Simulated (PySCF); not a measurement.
How long does PBE0 take for C3H9FSi2?

C3H9FSi2 (SMILES FC1C[SiH2][SiH2]C1) has 15 atoms, and is taken here as neutral and with spin multiplicity 1. An NMR calculation at the PBE0/aug-cc-pVDZ level (227 basis functions) finished in 39 s in PySCF, on 1 thread of an Arm Neoverse V1.

Neighbour distances include: Si–Si 2.32 Å, Si–C 1.92 Å, C–F 1.39 Å, C–C 1.52 Å. NMR calculations, run with PySCF 2.14.0 (with in-house routines). Settings: density fitting.

Method  Basis                        Mean C shielding (ppm)  Mean H shielding (ppm)  HOMO–LUMO gap (eV)  Wall time  Hardware                   Notes
BLYP    6-31G* (110 functions)       142.5                   29.48                   6.21                16 s       1 thread, Arm Neoverse V2
BP86    6-31G* (110 functions)       146.3                   29.29                   6.27                11 s       1 thread, Arm Neoverse V2
PBE0    aug-cc-pVDZ (227 functions)  151.1                   28.74                   7.52                39 s       1 thread, Arm Neoverse V1  also field gradients

No ratio to BLYP/6-31G* is drawn for PBE0/aug-cc-pVDZ, since the runs differ in hardware and settings.

Times are wall-clock times, each measured once on a host shared with other jobs, which makes it rough. Results belong to these settings; their convergence is not shown here.
